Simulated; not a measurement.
# Timings for C39H30N2: PBE, PBE0 and more

C39H30N2 has 71 atoms, and is taken here with a charge of +1 and with spin multiplicity 2. A run at the PBE0-D4/def2-SVP level (724 basis functions) took 22 s, on one NVIDIA H100 GPU and 2 threads of an AMD EPYC 7R13 (Zen 3). Every run below took under a minute.

Neighbour distances: C–N 1.17 to 1.44 Å, C–C 1.39 to 1.48 Å, C–H 1.09 to 1.11 Å. Single points, computed with an electronic-structure code. Settings: def2-SVP (724 functions); unrestricted; no search from other starts; density fitting. Each one ran with one NVIDIA H100 GPU and 2 threads of an AMD EPYC 7R13 (Zen 3).
- PBE-D4 (started from an earlier run): 12 s; energy −1610.42651 hartree
- HF (started from an earlier run): 19 s; energy −1601.91123 hartree
- PBE0-D4: 22 s; energy −1610.55249 hartree

No ratio to PBE-D4 is drawn for PBE0-D4, since the runs differ in settings. ⟨S²⟩ of the unrestricted determinant reaches 4.75, against 0.75 for a pure spin state.

The PBE0-D4 run was launched with `dft run in.yaml --threads 2 --pin off --events-out ev --progress --plain --max-ram 32768MiB --backend cuda --devices 0, --max-vram 18GiB`.

Each time is the wall time of a single run on a host shared with other jobs, which makes it rough. Other jobs may have used the GPU too. The times of the program are those of a development build of December 2026. The results hold for the settings shown, and need not be converged.
